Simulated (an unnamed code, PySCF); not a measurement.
# Timings for C4H7N3S: r²SCAN and more

C4H7N3S (SMILES CN(C)c1cnns1) has 15 atoms, and is taken here as neutral and with spin multiplicity 1.

Neighbour distances include: N–S 1.68 Å, C–S 1.73 Å, N–N 1.25 Å, C–N 1.33 to 1.44 Å. Single points, run with the unnamed code. Hardware for each run: 4 threads of an Intel Xeon Platinum 8259CL (Cascade Lake).
- r²SCAN-D4 (def2-SVP, 151 functions; no search from other starts): 1.9 s; energy −718.46503 hartree
- HF (STO-3G, 51 functions): 0.32 s; energy −708.03867 hartree

No cost ratio is given, since the runs differ in settings.

Neighbour distances include: N–S 1.68 Å, C–S 1.73 Å, N–N 1.25 Å, C–N 1.33 to 1.44 Å. TDDFT calculation with polarisability, computed with PySCF 2.14.0 (with in-house routines). Settings: def2-SVPD (223 functions); density fitting; PBE0 (6 singlets and 2 triplets). Result: lowest singlet excitation 4.37 eV, HOMO–LUMO gap 5.53 eV.

The r²SCAN-D4/def2-SVP run was launched with `dft run input.yaml --threads 4 --pin off --max-ram 7830MiB --events-out events.jsonl --progress --plain --runs-dir runs`.

Each time is the wall time of a single run on a shared host, where other jobs can slow it. The times of the unnamed code are those of a development build of December 2026. Unless noted, its times include a search for a lower state from other starts. The results hold for the settings shown, and need not be converged.
